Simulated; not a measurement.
In3Ga: results and run times by method

The system is a crystal of composition In3Ga. A relaxation of cell and atoms at the r²SCAN level (4 atoms, 10×10×10 k mesh) took 51 s, on 1 thread of an Intel Xeon Platinum 8488C (Sapphire Rapids). Every run below took under a minute.

Starting cell: 4 atoms, space group Pm-3m, edges of 4.585 Å, angles of 90°, 24.09 Å³ per atom. Relaxations of cell and atoms, run with an electronic-structure code. Settings: a 10×10×10 k mesh; no spin polarisation.

Method  Basis        Relaxed volume (Å³/atom)  Gap (eV)  Wall time  Hardware
PBE     PAW, 420 eV  25.55                     none      36 s       1 thread, Arm Neoverse V2
r²SCAN  PAW, 500 eV  24.34                     none      51 s       1 thread, Intel Xeon Platinum 8488C (Sapphire Rapids)

No ratio is drawn from the two times, since the runs differ in hardware and settings.

The r²SCAN run was launched with:
    dft run input.yaml --threads 1 --pin off --max-ram 3072MiB --backend cpu --events-out ev --progress --plain --runs-dir out

Times are wall-clock times, each measured once on a host shared with other jobs, which makes it rough. The program was a development build of December 2026, and later builds may differ in speed. Results belong to these settings; their convergence is not shown here.
